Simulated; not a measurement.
# CH4BOSi at 6 levels of theory: results, times and hardware

CH4BOSi has 8 atoms, and is taken here with a charge of +1 and with spin multiplicity 1. A run at the CCSD(T)/def2-TZVPP level (191 basis functions) finished in 38 s, on 2 threads of an Intel Xeon Platinum 8259CL (Cascade Lake). Every run below took under a minute.

Neighbour distances include: B–Si 1.84 Å, C–O 1.24 Å, B–O 1.42 Å, C–H 1.09 Å. Single points, computed with an electronic-structure code. Settings: def2-TZVPP (191 functions). Each one ran with 2 threads of an Intel Xeon Platinum 8259CL (Cascade Lake).

| Method | Energy (hartree) | Correlation energy (hartree) | HOMO–LUMO gap (eV) | Wall time | Notes |
| --- | --- | --- | --- | --- | --- |
| PBE-D4 | −429.46364 | – | – | 2.3 s |  |
| r²SCAN-D4 | −429.66723 | – | – | 4.0 s |  |
| B3LYP-D4 | −429.81059 | – | – | 3.0 s |  |
| PBE0-D4 | −429.48946 | – | 3.31 | 2.9 s |  |
| ωB97M-V | −429.69842 | – | – | 8.0 s |  |
| CCSD(T) | −429.03789 | −0.65028 | – | 38 s | 8 frozen orbitals |

At the same numerical settings on the same kind of machine, r²SCAN-D4 took about 1.7 times as long as PBE-D4, ωB97M-V about 3.5 times and CCSD(T) about 16 times.

The CCSD(T) run was launched with `dft run in.yaml --threads 2 --pin off --events-out ev --progress --plain --max-ram 4352MiB`.

Each time is the wall time of a single run on a shared host, where other jobs can slow it. The times of the program are those of a development build of December 2026. Unless noted, its times include a search for a lower state from other starts. Results belong to these settings; their convergence is not shown here.
